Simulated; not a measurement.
# How long does CCSD(T) take for C2H5OSi?

C2H5OSi (SMILES C[Si]#C[OH2+]) has 9 atoms, and is taken here with a charge of +1 and with spin multiplicity 1. A run at the CCSD(T)/def2-TZVPP level (205 basis functions) finished in 68 s, on 2 threads of an Arm Neoverse V1. Every run below took under five minutes.

Neighbour distances: Si–C 1.64 to 1.86 Å, C–O 1.39 Å, O–H 0.98 Å, C–H 1.09 Å. Single points, run with an electronic-structure code. Settings: def2-TZVPP (205 functions). Each run used 2 threads of an Arm Neoverse V1.

| Method | Energy (hartree) | Correlation energy (hartree) | HOMO–LUMO gap (eV) | Wall time | Notes |
| --- | --- | --- | --- | --- | --- |
| PBE-D4 | −443.23912 | – | – | 2.1 s |  |
| r²SCAN-D4 | −443.44975 | – | – | 4.5 s |  |
| B3LYP-D4 | −443.59282 | – | – | 2.5 s |  |
| PBE0-D4 | −443.26328 | – | 4.44 | 2.9 s |  |
| ωB97M-V | −443.47368 | – | – | 9.0 s |  |
| CCSD(T) | −442.81590 | −0.75103 | – | 68 s | 8 frozen orbitals |

With matching settings and hardware, r²SCAN-D4 took about 2.1 times as long as PBE-D4, ωB97M-V about 4.2 times and CCSD(T) about 31 times.

The CCSD(T) run was launched with `dft run in.yaml --threads 2 --pin off --events-out ev --progress --plain --max-ram 4352MiB`.

Each time is the wall time of a single run on a host shared with other jobs, which makes it rough. The times of the program are those of a development build of December 2026. Unless noted, its times include a search for a lower state from other starts. Results belong to these settings; their convergence is not shown here.
